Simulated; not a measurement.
The cost of calculations on K2SnO3

The system is a periodic cell of composition K2SnO3. A run at the r²SCAN level (12 atoms, 6×6×6 k mesh) finished in 9.0 min, on 1 thread of an Intel Xeon 6975P-C (Granite Rapids). Every run below took under ten minutes.

Cell: 12 atoms, edges of 6.379, 6.379 and 5.829 Å, angles of 90.1°, 90.1° and 68°, 18.32 Å³ per atom. Single points, computed with an electronic-structure code. Settings: a 6×6×6 k mesh; no spin polarisation. Each one ran with 1 thread of an Intel Xeon 6975P-C (Granite Rapids).

Method  Basis        Gap (eV)  Pressure (GPa)  Largest force (eV/Å)  Wall time  Notes
PBE     PAW, 420 eV  2.19      –               –                     55 s       started from an earlier run; also analysis of states
r²SCAN  PAW, 500 eV  2.69      −3.3            0.437                 9.0 min    also forces, stress, bands on a path, DOS, populations and fields on a grid

No ratio is drawn from the two times, since the runs differ in settings.

The r²SCAN run was launched with:
    dft run input.yaml --threads 1 --pin off --max-ram 2560MiB --backend cpu --events-out ev --progress --plain --runs-dir out

Each time is the wall time of a single run on a shared host, where other jobs can slow it. The program was a development build of December 2026, and later builds may differ in speed. Gaps are read on the k mesh, which can miss the band edges. The results hold for the settings shown, and need not be converged.
